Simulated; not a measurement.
# The cost of calculations on C3H5ClF

C3H5ClF (SMILES C[C+](F)CCl) has 10 atoms, and is taken here with a charge of +1 and with spin multiplicity 1. A run at the CCSD(T)/def2-SVP level (99 basis functions) took 8.4 s, on 2 threads of an Arm Neoverse V1. Every run below took under ten seconds.

Neighbour distances: C–Cl 1.82 Å, C–F 1.27 Å, C–C 1.46 to 1.47 Å, C–H 1.10 to 1.11 Å. Single points, run with an electronic-structure code. Hardware for each run: 2 threads of an Arm Neoverse V1.
- PBE0 (def2-TZVPD, 242 functions; also forces): 9.0 s; energy −676.75390 hartree, HOMO–LUMO gap 5.51 eV
- MP2 (def2-TZVPP, 236 functions; 9 frozen orbitals): 5.4 s; energy −676.15935 hartree, correlation energy −0.91392 hartree
- CCSD(T) (def2-SVP, 99 functions; 9 frozen orbitals): 8.4 s; energy −675.61032 hartree, correlation energy −0.78489 hartree

No ratio to PBE0/def2-TZVPD is drawn for MP2/def2-TZVPP or CCSD(T)/def2-SVP, since the runs differ in settings.

The CCSD(T)/def2-SVP run was launched with `dft run input.yaml --threads 2 --pin off --max-ram 4350MiB --events-out events.jsonl --progress --plain --runs-dir runs`.

Times are wall-clock times, each measured once on a host shared with other jobs, which makes it rough. The program was a development build of December 2026, and later builds may differ in speed. Unless noted, its times include a search for a lower state from other starts. Results belong to these settings; their convergence is not shown here.
